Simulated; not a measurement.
# C12H8I2: results and run times by method

C12H8I2 has 22 atoms, and is taken here with a charge of −1 and with spin multiplicity 2. A run at the PBE0-D4/def2-SVP level (260 basis functions) needed 76 s, on 4 threads of an Arm Neoverse V2. Every run below took under ten minutes.

Neighbour distances: C–I 2.12 Å, C–C 1.39 to 1.49 Å, C–H 1.09 Å. Single points, computed with an electronic-structure code. Settings: def2-SVP (260 functions); unrestricted; no search from other starts; core potential. Hardware for each run: 4 threads of an Arm Neoverse V2.
- PBE-D4 (started from an earlier run): 43 s; energy −1056.57601 hartree
- PBE0-D4: 76 s; energy −1056.65654 hartree

No cost ratio is given, since the runs differ in settings. The highest filled level lies above zero in at least one run, where the extra charge is then held only by the finite basis.

The starting geometry is the same as above. Geometry optimisation, computed with an electronic-structure code. Settings: def2-SVP (260 functions); unrestricted; no search from other starts; core potential. r²SCAN-D4 took 5.7 min on 4 threads of an Arm Neoverse V2. Result: energy −1057.15431 hartree.

The PBE0-D4 run was launched with `dft run in.yaml --threads 4 --pin off --events-out ev --progress --plain --max-ram 6963MiB`.

Times are wall-clock times, each measured once on a shared host, where other jobs can slow it. The program was a development build of December 2026, and later builds may differ in speed. Results belong to these settings; their convergence is not shown here.
